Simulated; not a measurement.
# How long does PBE0 take for C9O9Ru3Se2?

C9O9Ru3Se2 has 23 atoms, and is taken here as neutral and with spin multiplicity 3, which need not be its ground state. A run at the PBE0-D4/def2-TZVP level (774 basis functions) needed 17 s, on one NVIDIA H100 GPU and 2 threads of an AMD EPYC 7R13 (Zen 3). Every run below took under a minute.

Neighbour distances: Ru–Ru 2.85 to 2.87 Å, Ru–Se 2.53 to 2.57 Å, Ru–C 1.87 to 1.91 Å, C–O 1.16 Å. Single points, computed with an electronic-structure code. Settings: def2-TZVP (774 functions); unrestricted; no search from other starts; density fitting; core potential. Each run used one NVIDIA H100 GPU and 2 threads of an AMD EPYC 7R13 (Zen 3).
- PBE-D4 (started from an earlier run): 10 s; energy −6107.11728 hartree
- r²SCAN-D4 (started from an earlier run): 11 s; energy −6108.37041 hartree
- PBE0-D4: 17 s; energy −6107.00137 hartree

No ratio to PBE-D4 is drawn for r²SCAN-D4 or PBE0-D4, because of different settings or a start from an earlier run.

The PBE0-D4 run was launched with `dft run in.yaml --threads 2 --pin off --events-out ev --progress --plain --max-ram 22528MiB --backend cuda --devices 0, --max-vram 18GiB`.

Each time is the wall time of a single run on a shared host, where other jobs can slow it. Other jobs may have used the GPU too. The program was a development build of December 2026, and later builds may differ in speed. The results hold for the settings shown, and need not be converged.
